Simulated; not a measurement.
# C5H3BrFN: results and run times by method

C5H3BrFN (SMILES Fc1ccnc(Br)c1) has 11 atoms, and is taken here as neutral and with spin multiplicity 1. A run at the CCSD(T)/def2-SVP level (145 basis functions) needed 45 s, on 4 threads of an Arm Neoverse V1. Every run below took under a minute.

Neighbour distances include: C–Br 1.89 Å, C–F 1.32 Å, C–N 1.31 to 1.33 Å, C–C 1.39 to 1.40 Å. Single points, run with an electronic-structure code. Hardware for each run: 4 threads of an Arm Neoverse V1.

| Method | Basis | Energy (hartree) | Correlation energy (hartree) | Wall time | Notes |
| --- | --- | --- | --- | --- | --- |
| MP2 | def2-TZVPP (307 functions) | −2919.00146 | −1.49059 | 11 s | 16 frozen orbitals |
| CCSD(T) | def2-SVP (145 functions) | −2918.07544 | −1.28084 | 45 s | 16 frozen orbitals |

No ratio is drawn from the two times, since the runs differ in settings.

Another geometry was used too. Neighbour distances include: C–Br 1.89 Å, C–F 1.34 Å, C–N 1.31 to 1.32 Å, C–C 1.38 to 1.39 Å. Single point, computed with an electronic-structure code. Settings: def2-SVP (145 functions); no search from other starts. r²SCAN-D4 took 2.1 s on 4 threads of an Arm Neoverse V1. Result: energy −2920.32179 hartree.

The CCSD(T)/def2-SVP run was launched with `dft run input.yaml --threads 4 --pin off --max-ram 7830MiB --events-out events.jsonl --progress --plain --runs-dir runs`.

Times are wall-clock times, each measured once on a shared host, where other jobs can slow it. The times of the program are those of a development build of December 2026. Unless noted, its times include a search for a lower state from other starts. Results belong to these settings; their convergence is not shown here.
